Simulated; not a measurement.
# How long does HSE06 take for ScGa63As64?

The system is a supercell of composition ScGa63As64 with a charge of −1 per cell. A run at the HSE06 level (128 atoms, 1×1×1 k mesh) finished in 3.3 min, on one NVIDIA H100 GPU and 4 threads of an AMD EPYC 7R13 (Zen 3), building on an earlier run.

Cell: 128 atoms, edges of 16.023 Å, angles of 60°, 22.72 Å³ per atom. Single points with forces, computed with an electronic-structure code. Settings: spin-polarised; total moment held. Each run used one NVIDIA H100 GPU and 4 threads of an AMD EPYC 7R13 (Zen 3).

| Method | Basis | k mesh | Gap (eV) | Largest force (eV/Å) | Net moment (μB) | Wall time | Notes |
| --- | --- | --- | --- | --- | --- | --- | --- |
| PBE | PAW (an earlier set), 420 eV | 1×1×1 | 0.02 | 0.088 | 1.00 | 5.6 s | started from an earlier run |
| r²SCAN | PAW (an earlier set), 500 eV | 2×2×2 shifted | none | 0.143 | 1.00 | 70 s |  |
| HSE06 | PAW (an earlier set), 420 eV | 1×1×1 | – | 0.151 | – | 3.3 min | started from an earlier run; also populations, field gradients and analysis of states |

No ratio to PBE is drawn for r²SCAN or HSE06, since the runs differ in settings. At one k point in this cell, the results of HSE06 may be off.

Times are wall-clock times, each measured once on a shared host, where other jobs can slow it. Other jobs may have used the GPU too. The times of the program are those of a development build of December 2026. With spin, its times can include a search for a lower state. Gaps lie between the cell's highest filled and lowest empty level on the k mesh. Results belong to these settings; their convergence is not shown here.
